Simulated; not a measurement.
# Timings for C2H6AlF: HF and r²SCAN

C2H6AlF (SMILES C1[CH2][AlH2-][F+]1) has 10 atoms, and is taken here as neutral and with spin multiplicity 1. A run at the r²SCAN-D4/def2-SVP level (90 basis functions) took 2.1 s, on 1 thread of an Arm Neoverse V2. Every run below took under ten seconds.

Neighbour distances include: Al–F 1.96 Å, Al–C 2.05 Å, C–F 1.47 Å, C–C 1.51 Å. Single points, run with an electronic-structure code. Each one ran with 1 thread of an Arm Neoverse V2.
- r²SCAN-D4 (def2-SVP, 90 functions; no search from other starts): 2.1 s; energy −421.74453 hartree
- HF (STO-3G, 30 functions): 0.16 s; energy −415.37333 hartree

No cost ratio is given, since the runs differ in settings.

The r²SCAN-D4/def2-SVP run was launched with `dft run input.yaml --threads 1 --pin off --max-ram 2610MiB --events-out events.jsonl --progress --plain --runs-dir runs`.

Each time is the wall time of a single run on a shared host, where other jobs can slow it. The times of the program are those of a development build of December 2026. Unless noted, its times include a search for a lower state from other starts. The results hold for the settings shown, and need not be converged.
